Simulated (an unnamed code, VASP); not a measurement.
# The cost of calculations on Ni5Si10

The system is a slab of composition Ni5Si10. A relaxation of the atoms at the r²SCAN level (15 atoms, 10×8×1 k mesh) took 1.9 min in the unnamed code, on 4 threads of an AMD EPYC 9R45 (Zen 5).

Starting cell: 15 atoms, edges of 3.811, 5.389 and 21.621 Å, angles of 90°. Relaxation of the atoms, computed with the unnamed code. Further output: fields on a grid. Settings: plane waves to 500 eV with PAW (an earlier set); a 10×8×1 k mesh; no spin polarisation. r²SCAN took 1.9 min on 4 threads of an AMD EPYC 9R45 (Zen 5). Result: no gap.

Another structure of this composition, at the start: 15 atoms, edges of 3.812, 3.812 and 28.007 Å, angles of 90°, 90° and 120°. Relaxation of the atoms, computed with VASP 6.6.1. Settings: plane waves to 520 eV with PAW (Ni, Si); a 12×12×1 k mesh; no spin polarisation; PBEsol. Result: no gap.

The r²SCAN run was launched with `dft run input.yaml --threads 4 --pin off --max-ram 12288MiB --backend cpu --events-out ev --progress --plain --runs-dir out`.

Each time is the wall time of a single run on a shared host, where other jobs can slow it. The times of the unnamed code are those of a development build of December 2026. The results hold for the settings shown, and need not be converged.
